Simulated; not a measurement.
# Zr2Se4 at 8 levels of theory: results, times and hardware

Zr2Se4 has 6 atoms, and is taken here with a charge of +1 and with spin multiplicity 2. A run at the RPA@PBE/def2-TZVP level (272 basis functions) took 34 s, on 4 threads of an Intel Xeon at 2.7 GHz, building on an earlier run. Every run below took under a minute.

Neighbour distances: Zr–Zr 3.12 Å, Zr–Se 2.36 to 2.96 Å. Single points, computed with an electronic-structure code. Settings: def2-TZVP (272 functions); unrestricted; no search from other starts; core potential; started from an earlier run. Hardware for each run: 4 threads of an Intel Xeon at 2.7 GHz.

| Method | Energy (hartree) | Correlation energy (hartree) | Wall time | Notes |
| --- | --- | --- | --- | --- |
| BLYP-D4 | −9700.47952 | – | 17 s |  |
| PBE-D4 | −9698.97070 | – | 13 s | also forces |
| B97M-V | −9698.60918 | – | 52 s |  |
| r²SCAN-D4 | −9700.36307 | – | 29 s |  |
| B3LYP-D4 | −9700.52264 | – | 35 s |  |
| PBE0-D4 | −9699.19811 | – | 31 s |  |
| MP2 | −9694.10038 | −1.65600 | 54 s | 36 frozen orbitals |
| RPA@PBE | −9694.74342 | −2.44683 | 34 s | 36 frozen orbitals |

No ratio to PBE-D4 is drawn for the higher levels, since the runs differ in settings. ⟨S²⟩ of the unrestricted determinant reaches 1.67, against 0.75 for a pure spin state.

The RPA@PBE run was launched with `dft run in.yaml --threads 4 --pin off --events-out ev --progress --plain --max-ram 4787MiB`.

Each time is the wall time of a single run on a shared host, where other jobs can slow it. The times of the program are those of a development build of December 2026. The results hold for the settings shown, and need not be converged.
